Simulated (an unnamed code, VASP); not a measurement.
# Y2Tl: results and run times by method

The system is a crystal of composition Y2Tl. A run at the r²SCAN+SOC level (6 atoms, 7×7×5 k mesh) took 3.6 min in the unnamed code, on 2 threads of an Arm Neoverse V2, building on an earlier run.

Cell: 6 atoms, space group P6_3/mmc, edges of 5.416, 5.416 and 6.748 Å, angles of 90°, 90° and 120°, 28.58 Å³ per atom. Single point with forces, stress and fields on a grid, computed with VASP 6.6.1. Settings: plane waves to 520 eV with PAW (Tl_d, Y_sv); a 7×7×5 k mesh; no spin polarisation; PBE. Result: no gap, pressure 0.1 GPa.

Another cell: 6 atoms, space group P6_3/mmc, edges of 5.435, 5.435 and 6.712 Å, angles of 90°, 90° and 60°, 28.62 Å³ per atom. Single point with forces, stress, bands on a path, DOS, Bader charges, populations and fields on a grid, run with the unnamed code. Settings: plane waves to 500 eV with fully relativistic PAW; a 7×7×5 k mesh; noncollinear spin; started from an earlier run. r²SCAN+SOC took 3.6 min on 2 threads of an Arm Neoverse V2. Result: no gap, pressure −1.0 GPa.

The r²SCAN+SOC run was launched with `dft run input.yaml --threads 2 --pin off --max-ram 5120MiB --backend cpu --events-out ev --progress --plain --runs-dir out`.

Times are wall-clock times, each measured once on a shared host, where other jobs can slow it. The times of the unnamed code are those of a development build of December 2026. Results belong to these settings; their convergence is not shown here.
